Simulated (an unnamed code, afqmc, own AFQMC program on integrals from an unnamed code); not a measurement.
# Timings for CH2Si: PBE, full CI and more

CH2Si has 4 atoms, and is taken here as neutral and with spin multiplicity 3, which need not be its ground state. A run at the full CI/6-31G level (26 basis functions) needed 15 s in the unnamed code, on one NVIDIA H100 GPU and 2 threads of an AMD EPYC 7R13 (Zen 3).

Neighbour distances: Si–C 1.64 Å, Si–H 1.48 Å, C–H 1.08 Å. Single points, computed with the unnamed code. Settings: 6-31G (26 functions).

| Method | Energy (hartree) | Correlation energy (hartree) | Wall time | Hardware | Notes |
| --- | --- | --- | --- | --- | --- |
| PBE | −328.33381 | – | 3.0 s | 1 thread, AMD EPYC 7R13 (Zen 3) | unrestricted |
| B97M-V | −328.46471 | – | 11 s | 1 thread, AMD EPYC 7R13 (Zen 3) | unrestricted |
| r²SCAN | −328.48774 | – | 7.0 s | 1 thread, AMD EPYC 7R13 (Zen 3) | unrestricted |
| HF | −327.72314 | – | 0.55 s | 1 thread, AMD EPYC 7R13 (Zen 3) | unrestricted |
| B3LYP | −328.55809 | – | 2.9 s | 1 thread, AMD EPYC 7R13 (Zen 3) | unrestricted |
| PBE0 | −328.36272 | – | 1.9 s | 1 thread, AMD EPYC 7R13 (Zen 3) | unrestricted |
| ωB97M-V | −328.48956 | – | 10 s | 1 thread, AMD EPYC 7R13 (Zen 3) | unrestricted |
| B2PLYP | −328.33265 | – | 3.0 s | 1 thread, AMD EPYC 7R13 (Zen 3) | 6 frozen orbitals; unrestricted |
| RPA@PBE | −327.91913 | −0.21900 | 4.7 s | 1 thread, AMD EPYC 7R13 (Zen 3) | 6 frozen orbitals; unrestricted |
| CCSD(T) | −327.86160 | −0.14897 | 2.6 s | 1 thread, AMD EPYC 7R13 (Zen 3) | 6 frozen orbitals; unrestricted |
| CCSDT(Q) | −327.86411 | −0.15147 | 11 s | 1 thread, AMD EPYC 7R13 (Zen 3) | 6 frozen orbitals; unrestricted |
| CCSDTQ | −327.86393 | −0.15129 | 31 s | 1 × NVIDIA H100 + 2 threads, AMD EPYC 7R13 (Zen 3) | 6 frozen orbitals; unrestricted |
| full CI | −327.86394 | – | 15 s | 1 × NVIDIA H100 + 2 threads, AMD EPYC 7R13 (Zen 3) | 6 frozen orbitals; restricted open-shell |

No ratio to PBE is drawn for the higher levels, because of different hardware or settings or searches for a lower state. Some correlated runs don't start from the lowest Hartree–Fock determinant. ⟨S²⟩ of the unrestricted determinant reaches 2.31, against 2.00 for a pure spin state. CCSDTQ lies 2.33 millihartree below CCSD(T). The T1 diagnostic reaches 0.057, so coupled cluster is less dependable here than usual. A busy host probably lengthened several of these runs.

The geometry is the same as above. Single point, computed with afqmc (an in-house AFQMC program). Settings: cc-pVDZ (42 functions); unrestricted; 10 correlated electrons; integrals made beforehand. AFQMC/CISD (phaseless, with the CISD trial state; statistical error 0.48 millihartree) result: energy −328.01098 hartree.

The full CI/6-31G run was launched with `dft run in.yaml --threads 2 --pin off --events-out ev --progress --plain --max-ram 24576MiB --backend cuda --devices 0, --max-vram 18GiB`.

Each time is the wall time of a single run on a shared host, where other jobs can slow it. Other jobs may have used the GPU too. The unnamed code was a development build of December 2026, and later builds may differ in speed. Unless noted, its times include a search for a lower state from other starts. Results belong to these settings; their convergence is not shown here.
